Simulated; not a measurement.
# How long does CCSD(T) take for C3H3LiN?

C3H3LiN (SMILES C=CC#N.[Li+]) has 8 atoms, and is taken here with a charge of +1 and with spin multiplicity 1. A run at the CCSD(T)/def2-TZVPPD level (221 basis functions) finished in 39 s, on 4 threads of an Arm Neoverse V2.

Neighbour distances: C–N 1.15 Å, C–C 1.33 to 1.41 Å, C–H 1.08 Å. No bond of normal length joins Li and C3H3N, which come within 2.81 Å. Single points, run with an electronic-structure code. Settings: def2-TZVPPD (221 functions). Each run used 4 threads of an Arm Neoverse V2.
- PBE-D4: 1.2 s; energy −177.98593 hartree
- r²SCAN-D4: 2.4 s; energy −178.11891 hartree
- B3LYP-D4: 1.6 s; energy −178.24216 hartree
- PBE0-D4: 1.4 s; energy −177.99658 hartree, HOMO–LUMO gap 6.43 eV
- ωB97M-V: 4.9 s; energy −178.15157 hartree
- CCSD(T) (4 frozen orbitals): 39 s; energy −177.85212 hartree, correlation energy −0.73890 hartree

With matching settings and hardware, r²SCAN-D4 took about 1.9 times as long as PBE-D4, ωB97M-V about 3.9 times and CCSD(T) about 31 times.

The CCSD(T) run was launched with `dft run in.yaml --threads 4 --pin off --events-out ev --progress --plain --max-ram 9574MiB`.

Each time is the wall time of a single run on a shared host, where other jobs can slow it. The times of the program are those of a development build of December 2026. Unless noted, its times include a search for a lower state from other starts. Results belong to these settings; their convergence is not shown here.
